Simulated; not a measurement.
K2TiCl6 at 2 levels of theory: results, times and hardware

The system is a periodic cell of composition K2TiCl6. A relaxation of cell and atoms at the r²SCAN+rVV10 level (9 atoms, 4×4×4 k mesh) took 6.2 min, on 4 threads of an Intel Xeon Platinum 8375C (Ice Lake).

Starting cell: 9 atoms, space group P-1, edges of 5.931, 6.753 and 6.867 Å, angles of 59.8°, 89.5° and 82°, 26.10 Å³ per atom. Relaxation of cell and atoms, run with an electronic-structure code. Settings: plane waves to 500 eV with PAW; a 4×4×4 k mesh; no spin polarisation. r²SCAN+rVV10 took 6.2 min on 4 threads of an Intel Xeon Platinum 8375C (Ice Lake). Result: relaxed volume 25.01 Å³/atom, gap 2.33 eV.

Starting cell: 9 atoms, space group P-1, edges of 4.638, 6.305 and 8.625 Å, angles of 76.7°, 85.4° and 74°, 26.22 Å³ per atom. Relaxation of cell and atoms, run with an electronic-structure code. Settings: plane waves to 420 eV with PAW; a 6×4×4 k mesh; no spin polarisation. PBEsol took 5.3 min on 4 threads of an Intel Xeon Platinum 8375C (Ice Lake). Result: relaxed volume 26.10 Å³/atom, gap 2.15 eV.

The r²SCAN+rVV10 run was launched with:
    dft run input.yaml --threads 4 --pin off --max-ram 4608MiB --backend cpu --events-out ev --progress --plain --runs-dir out

Times are wall-clock times, each measured once on a shared host, where other jobs can slow it. The program was a development build of December 2026, and later builds may differ in speed. Gaps are read on the k mesh, which can miss the band edges. The results hold for the settings shown, and need not be converged.
